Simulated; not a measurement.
# What PBEsol and HSE06 cost for LiAl48O72

The system is a supercell of composition LiAl48O72 with a charge of +1 per cell. A run at the HSE06 level (121 atoms, 1×1×1 shifted k mesh) took 33 s, on one NVIDIA GB300 GPU and 8 threads of an Arm Neoverse V2. Every run below took under a minute.

Cell: 121 atoms, edges of 9.548, 9.548 and 13.014 Å, angles of 90°, 90° and 120°, 8.49 Å³ per atom. Single point with forces, populations and analysis of states, run with an electronic-structure code. Settings: plane waves to 420 eV with PAW; a 1×1×1 shifted k mesh; no spin polarisation; symmetry off. HSE06 took 33 s on one NVIDIA GB300 GPU and 8 threads of an Arm Neoverse V2. Result: gap 9.11 eV, largest force 0.054 eV/Å.

Starting cell: 121 atoms, edges of 9.548, 9.548 and 13.014 Å, angles of 90°, 90° and 120°, 8.49 Å³ per atom. Its atoms' positions may differ from those above. Relaxation of the atoms, run with an electronic-structure code. Further output: populations. Settings: plane waves to 420 eV with PAW; a 1×1×1 shifted k mesh; no spin polarisation; symmetry off. PBEsol took 8.4 s on one NVIDIA GB300 GPU and 8 threads of an Arm Neoverse V2. Result: gap 7.09 eV.

The HSE06 run was launched with `dft run in.yaml --threads 8 --pin off --max-ram 118750MiB --runs-dir r --events-out ev --progress --plain --backend cuda --devices 0,`.

Each time is the wall time of a single run on a host shared with other jobs, which makes it rough. Other jobs may have used the GPU too. The program was a development build of December 2026, and later builds may differ in speed. Gaps lie between the cell's highest filled and lowest empty level on the k mesh. The 1×1×1 mesh is coarse, and a denser one would cost more. Results belong to these settings; their convergence is not shown here.
